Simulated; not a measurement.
What PBE and CCSD(T) cost for C2H4AlB

C2H4AlB has 8 atoms, and is taken here with a charge of +1 and with spin multiplicity 2. A run at the CCSD(T)/def2-TZVPP level (191 basis functions) took 4.7 min, on 2 threads of an Intel Xeon Platinum 8581C (Emerald Rapids).

Neighbour distances include: Al–C 1.94 to 2.40 Å, Al–B 2.07 Å, C–C 1.37 Å, B–C 1.54 Å. Single points, computed with an electronic-structure code. Settings: unrestricted. Each one ran with 2 threads of an Intel Xeon Platinum 8581C (Emerald Rapids).

Method     Basis                       Energy (hartree)  Correlation energy (hartree)  Wall time  Notes
PBE-D4     def2-TZVPP (191 functions)  −345.25203        –                             3.3 s
r²SCAN-D4  def2-TZVPP (191 functions)  −345.44237        –                             6.0 s
B3LYP-D4   def2-TZVPP (191 functions)  −345.57039        –                             4.2 s
PBE0-D4    def2-TZVPP (191 functions)  −345.28776        –                             4.1 s
ωB97M-V    def2-TZVPP (191 functions)  −345.45996        –                             11 s
B2PLYP     def2-TZVPP (191 functions)  −345.31597        –                             8.0 s      8 frozen orbitals
MP2        def2-QZVPP (361 functions)  −344.82580        −0.47233                      35 s       8 frozen orbitals
CCSD(T)    def2-TZVPP (191 functions)  −344.84573        −0.50380                      4.7 min    8 frozen orbitals

No ratio to PBE-D4/def2-TZVPP is drawn for the higher levels, because of different settings or searches for a lower state.

The CCSD(T)/def2-TZVPP run was launched with:
    dft run in.yaml --threads 2 --pin off --events-out ev --progress --plain --max-ram 4352MiB

Times are wall-clock times, each measured once on a host shared with other jobs, which makes it rough. The times of the program are those of a development build of December 2026. Unless noted, its times include a search for a lower state from other starts. The results hold for the settings shown, and need not be converged.
